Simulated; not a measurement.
# Timings for Sn6S6: PBE, PBE0 and more

Sn6S6 has 12 atoms, and is taken here as neutral and with spin multiplicity 3, which need not be its ground state. A run at the PBE0-D4/def2-SVP level (264 basis functions) took 3.1 min, on 4 threads of an Arm Neoverse V2.

Neighbour distances: Sn–Sn 3.34 Å, Sn–S 2.51 to 2.94 Å. Single points, computed with an electronic-structure code. Settings: def2-SVP (264 functions); unrestricted; no search from other starts; core potential. Each run used 4 threads of an Arm Neoverse V2.
- PBE-D4 (started from an earlier run): 46 s; energy −3673.75220 hartree
- r²SCAN-D4 (started from an earlier run): 3.6 min; energy −3675.04444 hartree
- PBE0-D4: 3.1 min; energy −3673.94465 hartree

No ratio to PBE-D4 is drawn for r²SCAN-D4 or PBE0-D4, because of different settings or a start from an earlier run.

The PBE0-D4 run was launched with `dft run in.yaml --threads 4 --pin off --events-out ev --progress --plain --max-ram 6963MiB`.

Times are wall-clock times, each measured once on a shared host, where other jobs can slow it. The program was a development build of December 2026, and later builds may differ in speed. The results hold for the settings shown, and need not be converged.
